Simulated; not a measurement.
# CH6FInOSi: results and run times by method

CH6FInOSi (SMILES [CH3][In]([F])[SiH2]O) has 11 atoms, and is taken here as neutral and with spin multiplicity 1. A run at the r²SCAN-D4/def2-SVP level (116 basis functions) needed 1.2 s, on 2 threads of an Intel Xeon 6975P-C (Granite Rapids). Every run below took under ten seconds.

Neighbour distances include: In–Si 2.64 Å, In–F 2.02 Å, In–C 2.27 Å, Si–O 1.63 Å. Single points, run with an electronic-structure code. Each one ran with 2 threads of an Intel Xeon 6975P-C (Granite Rapids).

| Method | Basis | Energy (hartree) | HOMO–LUMO gap (eV) | Wall time | Notes |
| --- | --- | --- | --- | --- | --- |
| r²SCAN-D4 | def2-SVP (116 functions) | −696.13863 | 3.98 | 1.2 s | no search from other starts; core potential |
| HF | STO-3G (57 functions) | −6181.26578 | – | 0.38 s |  |

No ratio is drawn from the two times, since the runs differ in settings.

The r²SCAN-D4/def2-SVP run was launched with `dft run input.yaml --threads 2 --pin off --max-ram 4350MiB --events-out events.jsonl --progress --plain --runs-dir runs`.

Times are wall-clock times, each measured once on a host shared with other jobs, which makes it rough. The program was a development build of December 2026, and later builds may differ in speed. Unless noted, its times include a search for a lower state from other starts. The results hold for the settings shown, and need not be converged.
